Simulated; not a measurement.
# Timings for C3Si4: PBE, CCSD(T) and more

C3Si4 has 7 atoms, and is taken here as neutral and with spin multiplicity 1. A run at the CCSD(T)/def2-TZVPP level (261 basis functions) took 9.6 min, on 4 threads of an Arm Neoverse V1, building on an earlier run. Every run below took under ten minutes.

Neighbour distances: Si–Si 2.45 Å, Si–C 1.69 to 1.97 Å, C–C 1.36 Å. Single points, run with an electronic-structure code. Settings: no search from other starts; started from an earlier run. Hardware for each run: 4 threads of an Arm Neoverse V1.

| Method | Basis | Energy (hartree) | Correlation energy (hartree) | HOMO–LUMO gap (eV) | Dipole (D) | Wall time | Notes |
| --- | --- | --- | --- | --- | --- | --- | --- |
| BLYP-D4 | def2-TZVP (241 functions) | −1272.14791 | – | 1.20 | – | 2.8 s |  |
| PBE-D4 | def2-TZVP (241 functions) | −1271.42905 | – | 1.24 | 1.63 | 3.2 s | also forces |
| r²SCAN-D4 | def2-TZVP (241 functions) | −1271.95897 | – | 1.38 | – | 6.0 s |  |
| PBE0-D4 | def2-TZVP (241 functions) | −1271.50703 | – | 2.46 | – | 5.5 s |  |
| ωB97M-V | def2-TZVP (241 functions) | −1272.02096 | – | 5.64 | – | 14 s |  |
| CCSD(T) | def2-TZVPP (261 functions) | −1270.08066 | −0.95767 | – | – | 9.6 min | 23 frozen orbitals |

No ratio to PBE-D4/def2-TZVP is drawn for the higher levels, since the runs differ in settings.

The CCSD(T)/def2-TZVPP run was launched with `dft run in.yaml --threads 4 --pin off --events-out ev --progress --plain --max-ram 4787MiB`.

Each time is the wall time of a single run on a shared host, where other jobs can slow it. The times of the program are those of a development build of December 2026. Results belong to these settings; their convergence is not shown here.
